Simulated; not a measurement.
# Sn4O8: results and run times by method

Sn4O8 has 12 atoms, and is taken here with a charge of −1 and with spin multiplicity 2. A run at the PBE0-D4/def2-SVP level (216 basis functions) took 20 s, on 4 threads of an Arm Neoverse V2, building on an earlier run. Every run below took under a minute.

Neighbour distances: Sn–Sn 3.32 to 3.45 Å, Sn–O 2.14 to 2.31 Å, O–O 1.31 to 1.50 Å. Single points, computed with an electronic-structure code. Settings: def2-SVP (216 functions); unrestricted; no search from other starts; core potential; started from an earlier run. Each one ran with 4 threads of an Arm Neoverse V2.

| Method | Energy (hartree) | Wall time | Notes |
| --- | --- | --- | --- |
| PBE-D4 | −1458.05383 | 10 s | also forces |
| r²SCAN-D4 | −1458.65290 | 22 s |  |
| PBE0-D4 | −1457.99942 | 20 s |  |

No ratio to PBE-D4 is drawn for r²SCAN-D4 or PBE0-D4, since the runs differ in settings.

The PBE0-D4 run was launched with `dft run in.yaml --threads 4 --pin off --events-out ev --progress --plain --max-ram 6963MiB`.

Times are wall-clock times, each measured once on a host shared with other jobs, which makes it rough. The times of the program are those of a development build of December 2026. The results hold for the settings shown, and need not be converged.
